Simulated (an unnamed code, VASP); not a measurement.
# Ge10Si6: results and run times by method

The system is an interface cell of composition Ge10Si6. A run at the HSE06+SOC level (16 atoms, 4×3×1 k mesh) finished in 44 s in the unnamed code, on one NVIDIA GB300 GPU and 8 threads of an Arm Neoverse V2.

Cell: 16 atoms, edges of 3.842, 5.433 and 16.042 Å, angles of 90°. Single point with forces, populations and analysis of states, computed with the unnamed code. Settings: plane waves to 420 eV with PAW; a 4×3×1 k mesh; noncollinear spin. HSE06+SOC took 44 s on one NVIDIA GB300 GPU and 8 threads of an Arm Neoverse V2. Result: gap 0.30 eV, largest force 0.180 eV/Å.

The cell is the same as above. Single point with forces and stress, run with VASP 6.6.1. Settings: plane waves to 410 eV with PAW (Ge_d, Si); a 6×4×2 k mesh; no spin polarisation; PBEsol. Result: no gap, largest force 0.011 eV/Å.

The HSE06+SOC run was launched with `dft run in.yaml --threads 8 --pin off --max-ram 118750MiB --runs-dir r --events-out ev --progress --plain --backend cuda --devices 0,`.

Each time is the wall time of a single run on a host shared with other jobs, which makes it rough. Other jobs may have used the GPU too. The times of the unnamed code are those of a development build of December 2026. With spin, its times can include a search for a lower state. Gaps lie between the cell's highest filled and lowest empty level on the k mesh. Results belong to these settings; their convergence is not shown here.
